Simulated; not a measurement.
# How long does PBE0 take for C2H3S?

C2H3S has 6 atoms, and is taken here with a charge of +1 and with spin multiplicity 1. A geometry optimisation at the PBE0-D4/def2-TZVP level (117 basis functions) finished in 39 s, on 2 threads of an Intel Xeon at 2.6 GHz. Every run below took under a minute.

Neighbour distances at the start: C–S 1.61 to 1.65 Å, C–H 1.11 to 1.12 Å. Geometry optimisation, computed with an electronic-structure code. Settings: def2-TZVP (117 functions). PBE0-D4 took 39 s on 2 threads of an Intel Xeon at 2.6 GHz. Result: energy −475.64994 hartree.

Neighbour distances at the start: C–S 1.28 to 1.59 Å, C–H 1.06 to 1.09 Å. Geometry optimisation, computed with an electronic-structure code. Settings: def2-SVP (61 functions). PBE-D4 took 6.0 s on 2 threads of an Intel Xeon at 2.3 GHz. Result: energy −475.26413 hartree.

The PBE0-D4/def2-TZVP run was launched with `dft run in.yaml --threads 2 --pin off --events-out ev --progress --plain --max-ram 4352MiB`.

Each time is the wall time of a single run on a shared host, where other jobs can slow it. The times of the program are those of a development build of December 2026. Unless noted, its times include a search for a lower state from other starts. Results belong to these settings; their convergence is not shown here.
